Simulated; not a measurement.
# The cost of calculations on CH7GaO

CH7GaO (SMILES C[OH+][GaH3-]) has 10 atoms, and is taken here as neutral and with spin multiplicity 3, which need not be its ground state. A run at the B3LYP/6-31G* level (79 basis functions) took 26 s, on 1 thread of an Intel Xeon Platinum 8488C (Sapphire Rapids). Every run below took under a minute.

Neighbour distances include: Ga–O 2.15 Å, C–O 1.43 Å, Ga–H 1.57 to 1.58 Å, O–H 0.96 Å. Single points, run with an electronic-structure code. Settings: unrestricted. Each one ran with 1 thread of an Intel Xeon Platinum 8488C (Sapphire Rapids).

| Method | Basis | Energy (hartree) | Wall time |
| --- | --- | --- | --- |
| HF | STO-3G (35 functions) | −2016.20490 | 1.3 s |
| B3LYP | 6-31G* (79 functions) | −2041.91873 | 26 s |

No cost ratio is given, since the runs differ in settings.

The B3LYP/6-31G* run was launched with `dft run job.yaml --threads 1 --pin off --max-ram 2610MiB --events-out events.jsonl --progress --plain --runs-dir runs`.

Each time is the wall time of a single run on a host shared with other jobs, which makes it rough. The times of the program are those of a development build of December 2026. Unless noted, its times include a search for a lower state from other starts. The results hold for the settings shown, and need not be converged.
